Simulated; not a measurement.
# C2HSe: results and run times by method

C2HSe (SMILES [CH+]=C=[Se]) has 4 atoms, and is taken here with a charge of +1 and with spin multiplicity 3, which need not be its ground state. A run at the CCSD(T)/def2-TZVPP level (124 basis functions) took 21 s, on 1 thread of an Arm Neoverse V2. Every run below took under a minute.

Neighbour distances: C–Se 1.73 Å, C–C 1.25 Å, C–H 1.08 Å. Single points, run with an electronic-structure code. Settings: unrestricted. Each run used 1 thread of an Arm Neoverse V2.

| Method | Basis | Energy (hartree) | Correlation energy (hartree) | Wall time | Notes |
| --- | --- | --- | --- | --- | --- |
| PBE0 | def2-TZVPD (140 functions) | −2477.58943 | – | 6.9 s | also forces |
| CCSD(T) | def2-TZVPP (124 functions) | −2476.36284 | −0.53862 | 21 s | 11 frozen orbitals |

No cost ratio is given, since the runs differ in settings. ⟨S²⟩ of the unrestricted determinant reaches 2.37, against 2.00 for a pure spin state.

The CCSD(T)/def2-TZVPP run was launched with `dft run input.yaml --threads 1 --pin off --max-ram 2610MiB --events-out events.jsonl --progress --plain --runs-dir runs`.

Times are wall-clock times, each measured once on a shared host, where other jobs can slow it. The times of the program are those of a development build of December 2026. Unless noted, its times include a search for a lower state from other starts. Results belong to these settings; their convergence is not shown here.
